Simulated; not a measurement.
# How long does CCSD(T) take for ZrSe2?

ZrSe2 has 3 atoms, and is taken here with a charge of +1 and with spin multiplicity 2. A run at the CCSD(T)/def2-TZVP level (136 basis functions) took 13 s, on 4 threads of an Intel Xeon Platinum 8559C (Emerald Rapids), building on an earlier run.

Neighbour distances: Zr–Se 2.43 Å, Se–Se 2.38 Å. Single points, run with an electronic-structure code. Settings: def2-TZVP (136 functions); unrestricted; no search from other starts; core potential; started from an earlier run. Each run used 4 threads of an Intel Xeon Platinum 8559C (Emerald Rapids).

| Method | Energy (hartree) | Correlation energy (hartree) | Wall time | Notes |
| --- | --- | --- | --- | --- |
| LDA | −4842.99959 | – | 0.70 s |  |
| PBE-D4 | −4849.24770 | – | 1.1 s |  |
| B97M-V | −4849.06931 | – | 3.7 s |  |
| r²SCAN-D4 | −4849.94470 | – | 2.9 s |  |
| HF | −4846.02759 | – | 1.8 s |  |
| B3LYP-D4 | −4850.02648 | – | 2.3 s |  |
| PBE0-D4 | −4849.36593 | – | 2.7 s | also forces |
| ωB97X-V | −4849.44551 | – | 7.0 s |  |
| RPA@PBE | −4847.13496 | −1.17060 | 2.1 s | 18 frozen orbitals |
| CCSD(T) | −4846.85332 | −0.82573 | 13 s | 18 frozen orbitals |

No ratio to PBE-D4 is drawn for the higher levels, because of different settings or a start from an earlier run.

The CCSD(T) run was launched with `dft run in.yaml --threads 4 --pin off --events-out ev --progress --plain --max-ram 3916MiB`.

Times are wall-clock times, each measured once on a host shared with other jobs, which makes it rough. The times of the program are those of a development build of December 2026. Results belong to these settings; their convergence is not shown here.
